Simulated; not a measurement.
# How long does r²SCAN take for CH8BNSi3?

CH8BNSi3 (SMILES B[SiH](C#N)[SiH2][SiH3]) has 14 atoms, and is taken here as neutral and with spin multiplicity 1. A run at the r²SCAN-D4/def2-SVP level (136 basis functions) took 1.7 s, on 2 threads of an Intel Xeon 6975P-C (Granite Rapids).

Neighbour distances include: Si–Si 2.32 to 2.36 Å, Si–C 1.87 Å, B–Si 1.93 Å, C–N 1.15 Å. Single points, computed with an electronic-structure code. Each run used 2 threads of an Intel Xeon 6975P-C (Granite Rapids).

| Method | Basis | Energy (hartree) | HOMO–LUMO gap (eV) | Wall time | Notes |
| --- | --- | --- | --- | --- | --- |
| r²SCAN-D4 | def2-SVP (136 functions) | −990.41617 | 3.80 | 1.7 s | no search from other starts |
| HF | STO-3G (50 functions) | −976.99573 | – | 0.24 s |  |

No cost ratio is given, since the runs differ in settings.

The r²SCAN-D4/def2-SVP run was launched with `dft run input.yaml --threads 2 --pin off --max-ram 5220MiB --events-out events.jsonl --progress --plain --runs-dir runs`.

Each time is the wall time of a single run on a host shared with other jobs, which makes it rough. The program was a development build of December 2026, and later builds may differ in speed. Unless noted, its times include a search for a lower state from other starts. Results belong to these settings; their convergence is not shown here.
